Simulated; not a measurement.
Mo18AgS36: results and run times by method

The system is a supercell of composition Mo18AgS36 with a charge of −1 per cell. A run at the HSE06 level (55 atoms, 1×1×1 shifted k mesh) finished in 19 s, on one NVIDIA H100 GPU and 2 threads of an AMD EPYC 7R13 (Zen 3), building on an earlier run. Every run below took under a minute.

Cell: 55 atoms, edges of 9.367, 9.367 and 12.083 Å, angles of 90°, 90° and 120°, 16.69 Å³ per atom. Single points with forces, run with an electronic-structure code. Settings: a 1×1×1 shifted k mesh; no spin polarisation. Each run used one NVIDIA H100 GPU and 2 threads of an AMD EPYC 7R13 (Zen 3).

Method  Basis                         Gap (eV)  Largest force (eV/Å)  Wall time  Notes
LDA     PAW (an earlier set), 420 eV  0.12      0.424                 4.1 s
PBE     PAW (an earlier set), 550 eV  0.12      0.012                 4.1 s
r²SCAN  PAW (an earlier set), 500 eV  0.12      0.254                 4.3 s
HSE06   PAW (an earlier set), 420 eV  –         0.574                 19 s       started from an earlier run; also populations and analysis of states

No ratio to PBE is drawn for r²SCAN or HSE06, since the runs differ in settings. At one k point in this cell, the results of HSE06 may be off.

Each time is the wall time of a single run on a shared host, where other jobs can slow it. Other jobs may have used the GPU too. The times of the program are those of a development build of December 2026. Gaps lie between the cell's highest filled and lowest empty level on the k mesh. The 1×1×1 mesh is coarse, and a denser one would cost more. The results hold for the settings shown, and need not be converged.
